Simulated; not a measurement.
# How long does CCSD(T) take for CHF2Sn?

CHF2Sn (SMILES F[C](F)=[SnH]) has 5 atoms, and is taken here as neutral and with spin multiplicity 2. A run at the CCSD(T)/def2-SVP level (73 basis functions) finished in 55 s, on 1 thread of an AMD EPYC (Zen 3). Every run below took under a minute.

Neighbour distances: Sn–C 2.22 Å, C–F 1.32 to 1.33 Å, Sn–H 1.80 Å. Single points, computed with an electronic-structure code. Settings: unrestricted; core potential. Hardware for each run: 1 thread of an AMD EPYC (Zen 3).
- MP2 (def2-TZVPP, 157 functions; 7 frozen orbitals): 26 s; energy −451.64502 hartree, correlation energy −0.93809 hartree
- CCSD(T) (def2-SVP, 73 functions; 7 frozen orbitals): 55 s; energy −451.01556 hartree, correlation energy −0.61694 hartree

No cost ratio is given, since the runs differ in settings.

Another geometry was used too. Neighbour distances: Sn–C 2.21 Å, C–F 1.32 to 1.33 Å, Sn–H 1.79 Å. Single point, computed with an electronic-structure code. Settings: def2-SVP (73 functions); unrestricted; no search from other starts; core potential. r²SCAN-D4 took 6.9 s on 1 thread of an AMD EPYC (Zen 3). Result: energy −452.39899 hartree.

The CCSD(T)/def2-SVP run was launched with `dft run input.yaml --threads 1 --pin off --max-ram 2610MiB --events-out events.jsonl --progress --plain --runs-dir runs`.

Times are wall-clock times, each measured once on a host shared with other jobs, which makes it rough. The program was a development build of December 2026, and later builds may differ in speed. Unless noted, its times include a search for a lower state from other starts. The results hold for the settings shown, and need not be converged.
